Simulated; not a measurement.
# Timings for Mg3CdS4: PBE, r²SCAN and more

The system is a crystal of composition Mg3CdS4. A run at the r²SCAN level (8 atoms, 6×6×2 k mesh) finished in 23 s, on 1 thread of an Intel Xeon 6975P-C (Granite Rapids), building on an earlier run. Every run below took under five minutes.

Cell: 8 atoms, space group P-4m2, edges of 4.077, 4.077 and 11.460 Å, angles of 90°, 23.81 Å³ per atom. Single points, run with an electronic-structure code. Settings: no spin polarisation. Each run used 1 thread of an Intel Xeon 6975P-C (Granite Rapids).

| Method | Basis | k mesh | Gap (eV) | Pressure (GPa) | Largest force (eV/Å) | Wall time | Notes |
| --- | --- | --- | --- | --- | --- | --- | --- |
| LDA | PAW, 420 eV | 6×6×2 | 2.27 | −3.5 | 0.217 | 1.8 min | also forces, stress, bands on a path, DOS, Bader charges, populations and fields on a grid |
| PBE | PAW, 420 eV | 4×4×1 | 2.53 | 0.0 | 0.011 | 1.9 s | also forces and stress |
| r²SCAN | PAW, 500 eV | 6×6×2 | 3.09 | – | – | 23 s | started from an earlier run; also analysis of states |

No ratio to PBE is drawn for r²SCAN, since the runs differ in settings.

The r²SCAN run was launched with `dft run input.yaml --threads 1 --pin off --max-ram 2560MiB --backend cpu --events-out ev --progress --plain --runs-dir out`.

Each time is the wall time of a single run on a shared host, where other jobs can slow it. The program was a development build of December 2026, and later builds may differ in speed. Gaps are read on the k mesh, which can miss the band edges. Results belong to these settings; their convergence is not shown here.
